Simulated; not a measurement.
# How long does B3LYP take for WNH8F?

WNH8F has 11 atoms, and is taken here as neutral and with spin multiplicity 1. A geometry optimisation at the B3LYP/def2-SVP level (100 basis functions) finished in 31 s, on 2 threads of an Intel Xeon 6975P-C (Granite Rapids).

Neighbour distances at the start: W–F 1.89 Å, W–H 1.65 to 1.72 Å, N–H 1.02 to 1.04 Å. No bond of normal length joins WH5F and NH3, which come within 1.87 Å. Geometry optimisation, run with an electronic-structure code. Settings: def2-SVP (100 functions); core potential. B3LYP took 31 s on 2 threads of an Intel Xeon 6975P-C (Granite Rapids). Result: energy −226.38552 hartree, dipole 6.99 D.

Neighbour distances at the start: W–F 1.88 Å, W–H 1.67 to 1.72 Å, N–H 1.03 to 1.04 Å. No bond of normal length joins WH5F and NH3, which come within 1.86 Å. Geometry optimisation, computed with an electronic-structure code. Settings: def2-SVP (100 functions); core potential. PBE took 26 s on 2 threads of an Intel Xeon 6975P-C (Granite Rapids). Result: energy −226.22825 hartree, dipole 4.88 D.

The B3LYP run was launched with `dft run input.yaml --threads 2 --pin off --max-ram 3072MiB --backend cpu --events-out ev --progress --plain --runs-dir out`.

Times are wall-clock times, each measured once on a shared host, where other jobs can slow it. The program was a development build of December 2026, and later builds may differ in speed. Unless noted, its times include a search for a lower state from other starts. The results hold for the settings shown, and need not be converged.
